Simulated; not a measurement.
# Timings for AsTe4: PBE, CCSD(T) and more

AsTe4 has 5 atoms, and is taken here with a charge of +1 and with spin multiplicity 1. A run at the CCSD(T)/def2-SVP level (136 basis functions) needed 53 s, on 4 threads of an Arm Neoverse V2, building on an earlier run. Every run below took under a minute.

Neighbour distances: Te–Te 2.57 to 3.00 Å, As–Te 2.52 Å. Single points, computed with an electronic-structure code. Settings: no search from other starts; core potential; started from an earlier run. Hardware for each run: 4 threads of an Arm Neoverse V2.

| Method | Basis | Energy (hartree) | Correlation energy (hartree) | HOMO–LUMO gap (eV) | Wall time | Notes |
| --- | --- | --- | --- | --- | --- | --- |
| PBE-D4 | def2-TZVP (248 functions) | −3307.51535 | – | 1.12 | 4.1 s | also forces |
| r²SCAN-D4 | def2-TZVP (248 functions) | −3308.25167 | – | 1.20 | 7.5 s |  |
| BHLYP-D4 | def2-TZVP (248 functions) | −3307.58035 | – | 3.47 | 12 s |  |
| HSE06-D4 | def2-TZVP (248 functions) | −3307.61111 | – | 1.59 | 8.0 s |  |
| PBE0-D4 | def2-TZVP (248 functions) | −3307.61254 | – | 2.28 | 8.5 s |  |
| CCSD(T) | def2-SVP (136 functions) | −3302.46361 | −0.77573 | – | 53 s | 25 frozen orbitals |

No ratio to PBE-D4/def2-TZVP is drawn for the higher levels, since the runs differ in settings.

The CCSD(T)/def2-SVP run was launched with `dft run in.yaml --threads 4 --pin off --events-out ev --progress --plain --max-ram 4787MiB`.

Each time is the wall time of a single run on a shared host, where other jobs can slow it. The times of the program are those of a development build of December 2026. The results hold for the settings shown, and need not be converged.
